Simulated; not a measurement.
# What PBE and MP2 cost for In2N3

In2N3 has 5 atoms, and is taken here with a charge of −1 and with spin multiplicity 5, which need not be its ground state. A run at the MP2/def2-TZVPD level (223 basis functions) finished in 8.0 s, on 4 threads of an Arm Neoverse V1, building on an earlier run. Every run below took under a minute.

Neighbour distances: In–In 2.82 Å, In–N 2.29 Å, N–N 1.10 Å. No bond of normal length joins In2N and N2, which come within 3.24 Å. Single points, computed with an electronic-structure code. Settings: unrestricted; no search from other starts. Hardware for each run: 4 threads of an Arm Neoverse V1.

| Method | Basis | Energy (hartree) | Correlation energy (hartree) | Wall time | Notes |
| --- | --- | --- | --- | --- | --- |
| PBE-D4 | def2-TZVPD (223 functions) | −544.38416 | – | 8.5 s | core potential; started from an earlier run |
| r²SCAN-D4 | def2-TZVPD (223 functions) | −544.61109 | – | 11 s | core potential; started from an earlier run |
| HF | STO-3G (69 functions) | −11526.69186 | – | 2.6 s |  |
| CAM-B3LYP-D4 | def2-TZVPD (223 functions) | −544.43719 | – | 19 s | core potential; started from an earlier run |
| PBE0-D4 | def2-TZVPD (223 functions) | −544.36751 | – | 16 s | core potential; started from an earlier run |
| r²SCAN0-D4 | def2-TZVPD (223 functions) | −544.51398 | – | 26 s | core potential; started from an earlier run |
| MP2 | def2-TZVPD (223 functions) | −542.90382 | −1.04995 | 8.0 s | 11 frozen orbitals; core potential; started from an earlier run |

No ratio to PBE-D4/def2-TZVPD is drawn for the higher levels, because of a start from an earlier run. The highest filled level lies above zero in at least one run, where the extra charge is then held only by the finite basis. ⟨S²⟩ of the unrestricted determinant reaches 6.18, against 6.00 for a pure spin state.

The MP2/def2-TZVPD run was launched with `dft run in.yaml --threads 4 --pin off --events-out ev --progress --plain --max-ram 4787MiB`.

Each time is the wall time of a single run on a shared host, where other jobs can slow it. The program was a development build of December 2026, and later builds may differ in speed. Results belong to these settings; their convergence is not shown here.
